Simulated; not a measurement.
LaAl3N2 at 2 levels of theory: results, times and hardware

The system is a crystal of composition LaAl3N2. A run at the r²SCAN level (6 atoms, 12×12×12 k mesh) needed 58 s, on 1 thread of an Arm Neoverse V2.

Starting cell: 6 atoms, space group R-3m, edges of 5.336 Å, angles of 61.3°, 18.42 Å³ per atom. Relaxation of cell and atoms, computed with an electronic-structure code. Settings: plane waves to 420 eV with PAW; a 4×4×4 k mesh; no spin polarisation. PBE took 11 s on 1 thread of an AMD EPYC 9R45 (Zen 5). Result: relaxed volume 18.28 Å³/atom, no gap.

Another cell: 6 atoms, space group R-3m, edges of 5.259 Å, angles of 55.7°, 15.43 Å³ per atom. Single point with forces and stress, computed with an electronic-structure code. Settings: plane waves to 500 eV with PAW; a 12×12×12 k mesh; no spin polarisation. r²SCAN took 58 s on 1 thread of an Arm Neoverse V2. Result: no gap, pressure −1.9 GPa, largest force 0.235 eV/Å.

The r²SCAN run was launched with:
    dft run input.yaml --threads 1 --pin off --max-ram 2560MiB --backend cpu --events-out ev --progress --plain --runs-dir out

Times are wall-clock times, each measured once on a host shared with other jobs, which makes it rough. The times of the program are those of a development build of December 2026. Results belong to these settings; their convergence is not shown here.
